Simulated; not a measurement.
# How long does CCSD(T) take for SiHSOF2?

SiHSOF2 (SMILES O[Si](F)(F)[S]) has 6 atoms, and is taken here as neutral and with spin multiplicity 2. A run at the CCSD(T)/def2-TZVPP level (191 basis functions) finished in 4.2 min, on 4 threads of an Arm Neoverse V2. Every run below took under five minutes.

Neighbour distances: Si–S 2.10 Å, Si–F 1.57 to 1.58 Å, Si–O 1.62 Å, O–H 0.96 Å. Single points, computed with an electronic-structure code. Settings: unrestricted. Each one ran with 4 threads of an Arm Neoverse V2.

| Method | Basis | Energy (hartree) | Correlation energy (hartree) | Dipole (D) | Wall time | Notes |
| --- | --- | --- | --- | --- | --- | --- |
| BLYP-D4 | def2-TZVPP (191 functions) | −963.51498 | – | – | 6.5 s |  |
| revPBE-D4 | def2-TZVPP (191 functions) | −963.30670 | – | – | 6.5 s |  |
| B97M-V | def2-TZVPP (191 functions) | −963.25870 | – | – | 27 s |  |
| r²SCAN-D4 | def2-TZVPP (191 functions) | −963.36623 | – | 2.16 | 17 s | also forces |
| HSE06-D4 | def2-TZVPP (191 functions) | −962.97878 | – | – | 9.5 s |  |
| LC-ωPBE | def2-TZVPP (191 functions) | −963.17043 | – | – | 7.0 s |  |
| PBE0-D4 | def2-TZVPP (191 functions) | −963.00380 | – | – | 9.5 s |  |
| PBE-QIDH | def2-TZVPP (191 functions) | −962.80146 | – | – | 10 s | 13 frozen orbitals |
| MP2 | def2-QZVPP (341 functions) | −962.26366 | −1.07710 | – | 38 s | 13 frozen orbitals |
| RPA@PBE | def2-TZVPP (191 functions) | −962.60800 | −1.52646 | – | 9.0 s | 13 frozen orbitals |
| CCSD(T) | def2-TZVPP (191 functions) | −962.19398 | −1.04169 | – | 4.2 min | 13 frozen orbitals |

No ratio to BLYP-D4/def2-TZVPP is drawn for the higher levels, because of different settings or searches for a lower state.

The CCSD(T)/def2-TZVPP run was launched with `dft run in.yaml --threads 4 --pin off --events-out ev --progress --plain --max-ram 10444MiB`.

Each time is the wall time of a single run on a shared host, where other jobs can slow it. The times of the program are those of a development build of December 2026. Unless noted, its times include a search for a lower state from other starts. Results belong to these settings; their convergence is not shown here.
